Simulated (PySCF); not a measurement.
# Timings for C6H7NOSi: BHandHLYP, PBE0 and more

C6H7NOSi (SMILES N#Cc1ccc(C[SiH3])o1) has 16 atoms, and is taken here as neutral and with spin multiplicity 1. An NMR calculation at the PBE0/pcSseg-1 level (195 basis functions) finished in 44 s in PySCF, on 1 thread of an Intel Xeon Platinum 8488C (Sapphire Rapids).

Neighbour distances include: Si–C 1.92 Å, C–O 1.34 to 1.36 Å, C–N 1.15 Å, C–C 1.37 to 1.47 Å. NMR calculations with field gradients, computed with PySCF 2.14.0 (with in-house routines). Settings: density fitting. Hardware for each run: 1 thread of an Intel Xeon Platinum 8488C (Sapphire Rapids).
- BHandHLYP (6-311G**, 212 functions): 90 s; mean C shielding 76.3 ppm, mean H shielding 27.94 ppm, HOMO–LUMO gap 7.41 eV
- PBE0 (pcSseg-1, 195 functions): 44 s; mean C shielding 74.2 ppm, mean H shielding 27.37 ppm, HOMO–LUMO gap 5.60 eV
- ωB97X (pcSseg-1, 195 functions): 45 s; mean C shielding 76.0 ppm, mean H shielding 27.52 ppm, HOMO–LUMO gap 9.78 eV

No ratio to BHandHLYP/6-311G** is drawn for PBE0/pcSseg-1 or ωB97X/pcSseg-1, since the runs differ in settings.

Each time is the wall time of a single run on a shared host, where other jobs can slow it. Results belong to these settings; their convergence is not shown here.
